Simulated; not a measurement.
# CH6AlNO2Si at 2 levels of theory: results, times and hardware

CH6AlNO2Si (SMILES N[CH]1O[SiH](O)[AlH]1) has 12 atoms, and is taken here as neutral and with spin multiplicity 1. A geometry optimisation at the PBE0/STO-3G level (44 basis functions) needed 1.9 min, on 1 thread of an Arm Neoverse V2. Every run below took under five minutes.

Neighbour distances at the start include: Al–Si 2.26 Å, Si–O 1.71 to 1.82 Å, Al–C 2.02 Å, C–O 1.41 Å. Geometry optimisations, run with an electronic-structure code.

| Method | Basis | Energy (hartree) | Dipole (D) | Wall time | Hardware | Notes |
| --- | --- | --- | --- | --- | --- | --- |
| PBE-D4 | def2-SVP (122 functions) | −777.96455 | 3.20 | 14 s | 4 threads, AMD EPYC 9R45 (Zen 5) |  |
| PBE0 | STO-3G (44 functions) | −768.80834 | 3.07 | 1.9 min | 1 thread, Arm Neoverse V2 | unrestricted |

No cost ratio is given, since the runs differ in hardware and settings.

The PBE0/STO-3G run was launched with `dft run input.yaml --threads 1 --pin off --max-ram 2048MiB --backend cpu --events-out ev --progress --plain --runs-dir out`.

Each time is the wall time of a single run on a shared host, where other jobs can slow it. The times of the program are those of a development build of December 2026. Unless noted, its times include a search for a lower state from other starts. Results belong to these settings; their convergence is not shown here.
